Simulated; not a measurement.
# Timings for C2HBF: r²SCAN and PBE0

C2HBF (SMILES [C-]#CBF) has 5 atoms, and is taken here with a charge of −1 and with spin multiplicity 3, which need not be its ground state. A run at the PBE0/def2-TZVPD level (160 basis functions) finished in 41 s, on 1 thread of an Arm Neoverse V1. Every run below took under a minute.

Neighbour distances: B–F 1.39 Å, C–C 1.27 Å, B–C 1.48 Å, B–H 1.23 Å. Single point, run with an electronic-structure code. Settings: def2-TZVPD (160 functions); unrestricted. PBE0 took 41 s on 1 thread of an Arm Neoverse V1. Result: energy −201.23656 hartree.

Another geometry was used too. Neighbour distances: B–F 1.39 Å, C–C 1.25 Å, B–C 1.47 Å, B–H 1.21 Å. Single point, computed with an electronic-structure code. Settings: def2-SVPD (91 functions); unrestricted; no search from other starts. r²SCAN-D4 took 5.4 s on 1 thread of an Arm Neoverse V1. Result: energy −201.13852 hartree.

The PBE0/def2-TZVPD run was launched with `dft run input.yaml --threads 1 --pin off --max-ram 2610MiB --events-out events.jsonl --progress --plain --runs-dir runs`.

Times are wall-clock times, each measured once on a shared host, where other jobs can slow it. The program was a development build of December 2026, and later builds may differ in speed. Unless noted, its times include a search for a lower state from other starts. Results belong to these settings; their convergence is not shown here.
